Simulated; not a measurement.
# How long does CCSD(T) take for C4H8GaNO?

C4H8GaNO (SMILES C[O][Ga]([CH3])[CH2]C#N) has 15 atoms, and is taken here as neutral and with spin multiplicity 1. A run at the CCSD(T)/def2-SVP level (156 basis functions) needed 2.3 min, on 2 threads of an Intel Xeon at 2.5 GHz (Skylake/Cascade Lake).

Neighbour distances include: Ga–O 1.80 Å, Ga–C 1.97 to 2.01 Å, C–O 1.40 Å, C–N 1.16 Å. Single points, computed with an electronic-structure code. Each one ran with 2 threads of an Intel Xeon at 2.5 GHz (Skylake/Cascade Lake).
- MP2 (def2-TZVPP, 346 functions; 15 frozen orbitals): 43 s; energy −2210.14814 hartree, correlation energy −1.32447 hartree
- CCSD(T) (def2-SVP, 156 functions; 15 frozen orbitals): 2.3 min; energy −2209.42525 hartree, correlation energy −1.18167 hartree

No ratio is drawn from the two times, since the runs differ in settings.

Another geometry was used too. Neighbour distances include: Ga–O 1.72 Å, Ga–C 2.05 to 2.09 Å, C–O 1.41 Å, C–N 1.15 Å. Single point, computed with an electronic-structure code. Settings: def2-SVP (156 functions); no search from other starts. r²SCAN-D4 took 6.3 s on 2 threads of an Intel Xeon at 2.5 GHz (Skylake/Cascade Lake). Result: energy −2211.42950 hartree, HOMO–LUMO gap 4.94 eV.

The CCSD(T)/def2-SVP run was launched with `dft run input.yaml --threads 2 --pin off --max-ram 5220MiB --events-out events.jsonl --progress --plain --runs-dir runs`.

Times are wall-clock times, each measured once on a host shared with other jobs, which makes it rough. The program was a development build of December 2026, and later builds may differ in speed. Unless noted, its times include a search for a lower state from other starts. Results belong to these settings; their convergence is not shown here.
